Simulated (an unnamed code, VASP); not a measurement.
# Timings for W19Ru: r²SCAN

The system is a slab of composition W19Ru. A relaxation of the atoms at the r²SCAN+rVV10 level (20 atoms, 8×8×1 k mesh) took 5.4 min in the unnamed code, on 4 threads of an Intel Xeon 6975P-C (Granite Rapids).

Starting cell: 20 atoms, edges of 5.475, 5.475 and 20.941 Å, angles of 90°, 90° and 109.5°. Relaxation of the atoms, run with the unnamed code. Further output: fields on a grid. Settings: plane waves to 500 eV with PAW (an earlier set); an 8×8×1 k mesh; no spin polarisation. r²SCAN+rVV10 took 5.4 min on 4 threads of an Intel Xeon 6975P-C (Granite Rapids). Result: no gap.

Another structure of this composition: 20 atoms, edges of 5.514, 5.514 and 21.005 Å, angles of 90°, 90° and 109.5°. Single point with forces and stress, run with VASP 6.6.1. Settings: plane waves to 400 eV with PAW (Ru_pv, W_sv); a 5×5×1 k mesh; no spin polarisation; PBE. Result: no gap, largest force 0.033 eV/Å.

The r²SCAN+rVV10 run was launched with `dft run input.yaml --threads 4 --pin off --max-ram 10240MiB --backend cpu --events-out ev --progress --plain --runs-dir out`.

Times are wall-clock times, each measured once on a host shared with other jobs, which makes it rough. The unnamed code was a development build of December 2026, and later builds may differ in speed. Results belong to these settings; their convergence is not shown here.
